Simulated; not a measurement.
# How long does CCSD(T) take for CH6SeSi2?

CH6SeSi2 (SMILES [SiH3]C([SiH3])=[Se]) has 10 atoms, and is taken here as neutral and with spin multiplicity 1. A run at the CCSD(T)/def2-TZVPP level (247 basis functions) took 4.4 s, on one NVIDIA H100 GPU and 2 threads of an AMD EPYC 7R13 (Zen 3). Every run below took under a minute.

Neighbour distances: C–Se 1.77 Å, Si–C 1.88 Å, Si–H 1.48 to 1.49 Å. Single points, computed with an electronic-structure code.

| Method | Basis | Energy (hartree) | Correlation energy (hartree) | HOMO–LUMO gap (eV) | Dipole (D) | Wall time | Hardware | Notes |
| --- | --- | --- | --- | --- | --- | --- | --- | --- |
| LDA | def2-TZVPP (247 functions) | −3016.08980 | – | 0.93 | – | 2.1 s | 2 threads, AMD EPYC 7R13 (Zen 3) |  |
| BLYP-D4 | def2-TZVPP (247 functions) | −3022.26909 | – | 0.97 | – | 3.3 s | 2 threads, AMD EPYC 7R13 (Zen 3) |  |
| B97M-V | def2-TZVPP (247 functions) | −3021.65481 | – | 1.41 | – | 12 s | 2 threads, AMD EPYC 7R13 (Zen 3) |  |
| r²SCAN-D4 | def2-TZVPP (247 functions) | −3022.15069 | – | 1.17 | 1.07 | 7.0 s | 2 threads, AMD EPYC 7R13 (Zen 3) | also forces |
| HSE06-D4 | def2-TZVPP (247 functions) | −3021.65144 | – | 2.12 | – | 6.0 s | 2 threads, AMD EPYC 7R13 (Zen 3) |  |
| PBE0-D4 | def2-TZVPP (247 functions) | −3021.66470 | – | 2.89 | – | 5.0 s | 2 threads, AMD EPYC 7R13 (Zen 3) |  |
| ωB97X-V | def2-TZVPP (247 functions) | −3021.91465 | – | 7.28 | – | 12 s | 2 threads, AMD EPYC 7R13 (Zen 3) |  |
| B2PLYP | def2-TZVPP (247 functions) | −3021.58254 | – | – | – | 12 s | 2 threads, AMD EPYC 7R13 (Zen 3) | 20 frozen orbitals |
| MP2 | def2-QZVPP (466 functions) | −3020.14557 | −1.01540 | – | – | 4.3 s | 1 × NVIDIA H100 + 2 threads, AMD EPYC 7R13 (Zen 3) | 20 frozen orbitals |
| RPA@PBE | def2-TZVPP (247 functions) | −3020.17579 | −1.17921 | – | – | 9.1 s | 2 threads, AMD EPYC 7R13 (Zen 3) | 20 frozen orbitals |
| CCSD(T) | def2-TZVPP (247 functions) | −3019.82628 | −0.76333 | – | – | 4.4 s | 1 × NVIDIA H100 + 2 threads, AMD EPYC 7R13 (Zen 3) | 20 frozen orbitals |

At the same numerical settings on the same kind of machine, B97M-V/def2-TZVPP took about 5.6 times as long as LDA/def2-TZVPP, PBE0-D4/def2-TZVPP about 2.4 times and B2PLYP/def2-TZVPP about 5.6 times. No ratio to LDA/def2-TZVPP is drawn for some of the others, because of different hardware or settings or possibly different loads on the hosts.

The CCSD(T)/def2-TZVPP run was launched with `dft run in.yaml --threads 2 --pin off --events-out ev --progress --plain --max-ram 31744MiB --backend cuda --devices 0, --max-vram 18GiB`.

Times are wall-clock times, each measured once on a host shared with other jobs, which makes it rough. Other jobs may have used the GPU too. The times of the program are those of a development build of December 2026. Unless noted, its times include a search for a lower state from other starts. The results hold for the settings shown, and need not be converged.
